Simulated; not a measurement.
How long does CCSDT(Q) take for GeHS?

GeHS has 3 atoms, and is taken here with a charge of +1 and with spin multiplicity 3, which need not be its ground state. A run at the CCSDT(Q)/cc-pVTZ level (91 basis functions) needed 10 s, on one NVIDIA H100 GPU and 2 threads of an AMD EPYC 7R13 (Zen 3). Every run below took under a minute.

Neighbour distances: Ge–S 2.05 Å, Ge–H 1.58 Å. Single points, computed with an electronic-structure code. Settings: cc-pVTZ (91 functions); unrestricted.

Method    Energy (hartree)  Correlation energy (hartree)  Wall time  Hardware                                            Notes
PBE       −2474.98260       –                             5.5 s      1 thread, AMD EPYC 7R13 (Zen 3)
r²SCAN    −2475.43101       –                             15 s       1 thread, AMD EPYC 7R13 (Zen 3)                     also forces
HF        −2473.21267       –                             3.8 s      1 thread, AMD EPYC 7R13 (Zen 3)
B3LYP     −2475.53218       –                             4.3 s      1 thread, AMD EPYC 7R13 (Zen 3)
r²SCANh   −2475.42165       –                             12 s       1 thread, AMD EPYC 7R13 (Zen 3)
ωB97M-V   −2475.32965       –                             17 s       1 thread, AMD EPYC 7R13 (Zen 3)                     also forces
B2PLYP    −2474.93113       –                             6.5 s      1 thread, AMD EPYC 7R13 (Zen 3)                     19 frozen orbitals
RPA@PBE   −2473.58527       −0.41241                      11 s       1 thread, AMD EPYC 7R13 (Zen 3)                     19 frozen orbitals
CCSD(T)   −2473.46242       −0.24975                      40 s       1 thread, AMD EPYC 7R13 (Zen 3)                     19 frozen orbitals; also forces
CCSDT(Q)  −2473.46490       −0.25222                      10 s       1 × NVIDIA H100 + 2 threads, AMD EPYC 7R13 (Zen 3)  19 frozen orbitals

No ratio to PBE is drawn for the higher levels, because of different hardware or settings or searches for a lower state. CCSDT(Q) lies 2.48 millihartree below CCSD(T).

The CCSDT(Q) run was launched with:
    dft run in.yaml --threads 2 --pin off --events-out ev --progress --plain --max-ram 24576MiB --backend cuda --devices 0, --max-vram 18GiB

Times are wall-clock times, each measured once on a host shared with other jobs, which makes it rough. Other jobs may have used the GPU too. The times of the program are those of a development build of December 2026. Unless noted, its times include a search for a lower state from other starts. Results belong to these settings; their convergence is not shown here.
